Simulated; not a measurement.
# How long does PBE0 take for GaSiH2BrClF?

GaSiH2BrClF (SMILES F[SiH2][Ga]([Cl])[Br]) has 7 atoms, and is taken here as neutral and with spin multiplicity 3, which need not be its ground state. A run at the PBE0/def2-TZVPD level (258 basis functions) needed 30 s, on 2 threads of an Intel Xeon 6975P-C (Granite Rapids). Every run below took under a minute.

Neighbour distances include: Ga–Br 2.31 Å, Ga–Cl 2.16 Å, Ga–Si 2.41 Å, Si–F 1.63 Å. Single point, run with an electronic-structure code. Settings: def2-TZVPD (258 functions); unrestricted. PBE0 took 30 s on 2 threads of an Intel Xeon 6975P-C (Granite Rapids). Result: energy −5348.92609 hartree.

Another geometry was used too. Neighbour distances include: Ga–Br 2.33 Å, Ga–Cl 2.11 Å, Ga–Si 2.42 Å, Si–F 1.61 Å. Single point, run with an electronic-structure code. Settings: def2-SVP (124 functions); unrestricted; no search from other starts. r²SCAN-D4 took 3.0 s on 2 threads of an Intel Xeon 6975P-C (Granite Rapids). Result: energy −5348.79483 hartree.

The PBE0/def2-TZVPD run was launched with `dft run input.yaml --threads 2 --pin off --max-ram 4350MiB --events-out events.jsonl --progress --plain --runs-dir runs`.

Times are wall-clock times, each measured once on a shared host, where other jobs can slow it. The times of the program are those of a development build of December 2026. Unless noted, its times include a search for a lower state from other starts. Results belong to these settings; their convergence is not shown here.
